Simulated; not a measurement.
# Timings for SnSiH6O: r²SCAN, CCSD(T) and more

SnSiH6O (SMILES O[SiH2][SnH3]) has 9 atoms, and is taken here as neutral and with spin multiplicity 1. A run at the CCSD(T)/def2-TZVP level (154 basis functions) needed 40 s, on 2 threads of an Arm Neoverse V1. Every run below took under a minute.

Neighbour distances include: Sn–Si 2.58 Å, Si–O 1.67 Å, Sn–H 1.71 to 1.72 Å, Si–H 1.49 to 1.50 Å. Single points, computed with an electronic-structure code. Settings: core potential. Each one ran with 2 threads of an Arm Neoverse V1.

| Method | Basis | Energy (hartree) | Correlation energy (hartree) | HOMO–LUMO gap (eV) | Dipole (D) | Wall time | Notes |
| --- | --- | --- | --- | --- | --- | --- | --- |
| PBE0 | def2-TZVPD (193 functions) | −582.48492 | – | 6.81 | 1.01 | 6.3 s | also forces |
| CCSD(T) | def2-TZVP (154 functions) | −581.44531 | −0.73979 | – | – | 40 s | 10 frozen orbitals |

No ratio is drawn from the two times, since the runs differ in settings.

Another geometry was used too. Neighbour distances include: Sn–Si 2.52 Å, Si–O 1.61 Å, Sn–H 1.67 to 1.68 Å, Si–H 1.45 to 1.46 Å. Single point, computed with an electronic-structure code. Settings: def2-SVP (88 functions); no search from other starts; core potential. r²SCAN-D4 took 1.6 s on 2 threads of an Arm Neoverse V1. Result: energy −582.47942 hartree.

The CCSD(T)/def2-TZVP run was launched with `dft run input.yaml --threads 2 --pin off --max-ram 4350MiB --events-out events.jsonl --progress --plain --runs-dir runs`.

Each time is the wall time of a single run on a shared host, where other jobs can slow it. The times of the program are those of a development build of December 2026. Unless noted, its times include a search for a lower state from other starts. Results belong to these settings; their convergence is not shown here.
